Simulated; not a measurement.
# C2H2Al2B at 4 levels of theory: results, times and hardware

C2H2Al2B has 7 atoms, and is taken here with a charge of −1 and with spin multiplicity 1. A run at the CCSD(T)/def2-SVPD level (124 basis functions) needed 11 s, on 2 threads of an Arm Neoverse V1. Every run below took under a minute.

Neighbour distances include: Al–Al 2.57 Å, Al–C 1.79 to 2.23 Å, Al–B 2.11 Å, B–C 1.42 to 1.45 Å. Single points, run with an electronic-structure code. Hardware for each run: 2 threads of an Arm Neoverse V1.

| Method | Basis | Energy (hartree) | Correlation energy (hartree) | HOMO–LUMO gap (eV) | Wall time | Notes |
| --- | --- | --- | --- | --- | --- | --- |
| PBE0 | def2-TZVPD (215 functions) | −586.75734 | – | 3.14 | 7.2 s | also forces |
| MP2 | def2-TZVPPD (241 functions) | −585.94879 | −0.59191 | – | 6.6 s | 13 frozen orbitals |
| CCSD(T) | def2-SVPD (124 functions) | −585.64946 | −0.56645 | – | 11 s | 13 frozen orbitals |

No ratio to PBE0/def2-TZVPD is drawn for MP2/def2-TZVPPD or CCSD(T)/def2-SVPD, since the runs differ in settings.

Another geometry was used too. Neighbour distances include: Al–Al 2.59 Å, Al–C 1.91 to 2.33 Å, Al–B 2.21 Å, B–C 1.44 to 1.47 Å. Single point, run with an electronic-structure code. Settings: def2-SVPD (124 functions); no search from other starts. r²SCAN-D4 took 2.8 s on 2 threads of an Arm Neoverse V1. Result: energy −586.69444 hartree.

The CCSD(T)/def2-SVPD run was launched with `dft run input.yaml --threads 2 --pin off --max-ram 4350MiB --events-out events.jsonl --progress --plain --runs-dir runs`.

Times are wall-clock times, each measured once on a host shared with other jobs, which makes it rough. The program was a development build of December 2026, and later builds may differ in speed. Unless noted, its times include a search for a lower state from other starts. The results hold for the settings shown, and need not be converged.
